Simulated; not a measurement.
How long does HSE06 take for AgSi72N96?

The system is a supercell of composition AgSi72N96 with a charge of +1 per cell. A run at the HSE06 level (169 atoms, 1×1×1 k mesh) finished in 13 min, on 8 threads of an Intel Xeon Platinum 8259CL (Cascade Lake).

Cell: 169 atoms, edges of 13.273, 13.273 and 11.705 Å, angles of 90°, 90° and 120°, 10.57 Å³ per atom. Single points with forces, run with an electronic-structure code. Settings: no spin polarisation. Each one ran with 8 threads of an Intel Xeon Platinum 8259CL (Cascade Lake).

Method  Basis                         k mesh         Gap (eV)  Largest force (eV/Å)  Wall time
PBE     PAW (an earlier set), 420 eV  1×1×1 shifted  3.98      0.022                 50 s
r²SCAN  PAW (an earlier set), 500 eV  1×1×1          4.29      0.108                 45 s
HSE06   PAW (an earlier set), 420 eV  1×1×1          5.24      0.113                 13 min

No ratio to PBE is drawn for r²SCAN or HSE06, since the runs differ in settings.

The HSE06 run was launched with:
    dft run input.yaml --threads 8 --pin off --max-ram 19783MiB --backend cpu --events-out ev --progress --plain --runs-dir out

Times are wall-clock times, each measured once on a shared host, where other jobs can slow it. The program was a development build of December 2026, and later builds may differ in speed. Gaps lie between the cell's highest filled and lowest empty level on the k mesh. Results belong to these settings; their convergence is not shown here.
